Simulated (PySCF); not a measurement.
# Timings for C4H10F2SSi: CAM-B3LYP and PBE0

C4H10F2SSi (SMILES C[SiH](C)SCC(F)F) has 18 atoms, and is taken here as neutral and with spin multiplicity 1. An NMR calculation at the PBE0/pcSseg-1 level (200 basis functions) took 42 s in PySCF, on 1 thread of an AMD EPYC 7R43 (Zen 3). Every run below took under five minutes.

Neighbour distances include: Si–S 2.18 Å, C–S 1.82 Å, Si–C 1.89 to 1.90 Å, C–F 1.35 to 1.36 Å. NMR calculation, run with PySCF 2.14.0 (with in-house routines). Settings: pcSseg-1 (200 functions); density fitting; continuum solvent, cyclohexane. CAM-B3LYP took 73 s on 1 thread of an Arm Neoverse N1. Result: mean C shielding 145.3 ppm, mean H shielding 29.84 ppm, HOMO–LUMO gap 9.82 eV.

Another geometry was used too. Neighbour distances include: Si–S 2.18 Å, C–S 1.82 Å, Si–C 1.89 to 1.90 Å, C–F 1.36 Å. NMR calculation with field gradients, computed with PySCF 2.14.0 (with in-house routines). Settings: pcSseg-1 (200 functions); density fitting. PBE0 took 42 s on 1 thread of an AMD EPYC 7R43 (Zen 3). Result: mean C shielding 147.5 ppm, mean H shielding 29.81 ppm, HOMO–LUMO gap 7.52 eV.

Each time is the wall time of a single run on a shared host, where other jobs can slow it. Results belong to these settings; their convergence is not shown here.
